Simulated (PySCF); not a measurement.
# The cost of calculations on C3FNS

C3FNS (SMILES N#CC(F)=C=S) has 6 atoms, and is taken here as neutral and with spin multiplicity 1. A TDDFT calculation at the PBE0/def2-SVPD level (130 basis functions) finished in 5.9 s in PySCF, on 1 thread of an Arm Neoverse V2. Every run below took under ten seconds.

Neighbour distances: C–S 1.55 Å, C–F 1.35 Å, C–N 1.15 Å, C–C 1.32 to 1.41 Å. TDDFT calculations with polarisability, computed with PySCF 2.14.0 (with in-house routines). Settings: density fitting. Hardware for each run: 1 thread of an Arm Neoverse V2.

| Method | Basis | Lowest singlet excitation (eV) | HOMO–LUMO gap (eV) | Wall time | Notes |
| --- | --- | --- | --- | --- | --- |
| OLYP | def2-SVP (88 functions) | 1.65 | 1.49 | 4.4 s | 6 singlets; Tamm–Dancoff |
| PBE0 | def2-SVPD (130 functions) | 1.73 | 3.43 | 5.9 s | 6 singlets and 2 triplets |
| mPW1PW91 | IGLO-II (145 functions) | 1.72 | 3.44 | 5.5 s | 1 singlet and 5 triplets |

No ratio to OLYP/def2-SVP is drawn for PBE0/def2-SVPD or mPW1PW91/IGLO-II, since the runs differ in settings.

Each time is the wall time of a single run on a host shared with other jobs, which makes it rough. The results hold for the settings shown, and need not be converged.
